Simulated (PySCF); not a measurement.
# Timings for C8H13P: PBE and PBE0

C8H13P (SMILES CC(C)P1C=CCC=C1) has 22 atoms, and is taken here as neutral and with spin multiplicity 1. An NMR calculation at the PBE0/pcSseg-1 level (225 basis functions) needed 49 s in PySCF, on 1 thread of an Arm Neoverse V1. Every run below took under five minutes.

Neighbour distances: C–P 1.82 to 1.88 Å, C–C 1.34 to 1.53 Å, C–H 1.10 to 1.11 Å. NMR calculations, computed with PySCF 2.14.0 (with in-house routines). Settings: pcSseg-1 (225 functions); density fitting. Each run used 1 thread of an Arm Neoverse V1.
- PBE: 69 s; mean C shielding 99.6 ppm, mean H shielding 28.18 ppm, HOMO–LUMO gap 3.77 eV
- PBE0 (continuum solvent, chloroform): 49 s; mean C shielding 104.0 ppm, mean H shielding 28.22 ppm, HOMO–LUMO gap 5.83 eV

No cost ratio is given, since the runs differ in settings.

Each time is the wall time of a single run on a host shared with other jobs, which makes it rough. The results hold for the settings shown, and need not be converged.
